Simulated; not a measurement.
The cost of calculations on BSiH3F

BSiH3F (SMILES B[SiH-]F) has 6 atoms, and is taken here with a charge of −1 and with spin multiplicity 1. A run at the CCSD(T)/def2-TZVPPD level (176 basis functions) finished in 22 s, on 2 threads of an Arm Neoverse V2. Every run below took under a minute.

Neighbour distances: Si–F 1.65 Å, B–Si 1.84 Å, Si–H 1.50 Å, B–H 1.21 Å. Single points, run with an electronic-structure code. Settings: def2-TZVPPD (176 functions). Hardware for each run: 2 threads of an Arm Neoverse V2.

Method     Energy (hartree)  Correlation energy (hartree)  HOMO–LUMO gap (eV)  Wall time  Notes
PBE-D4     −415.80968        –                             –                   1.4 s
r²SCAN-D4  −416.00889        –                             –                   2.5 s
B3LYP-D4   −416.13356        –                             –                   2.1 s
PBE0-D4    −415.83992        –                             3.55                1.7 s
ωB97M-V    −416.02648        –                             –                   7.0 s
CCSD(T)    −415.42803        −0.55492                      –                   22 s       7 frozen orbitals

At the same numerical settings on the same kind of machine, r²SCAN-D4 took about 1.8 times as long as PBE-D4, ωB97M-V about 4.8 times and CCSD(T) about 15 times. The highest filled level lies above zero in at least one run, where the extra charge is then held only by the finite basis.

The CCSD(T) run was launched with:
    dft run in.yaml --threads 2 --pin off --events-out ev --progress --plain --max-ram 4352MiB

Times are wall-clock times, each measured once on a shared host, where other jobs can slow it. The times of the program are those of a development build of December 2026. Unless noted, its times include a search for a lower state from other starts. The results hold for the settings shown, and need not be converged.
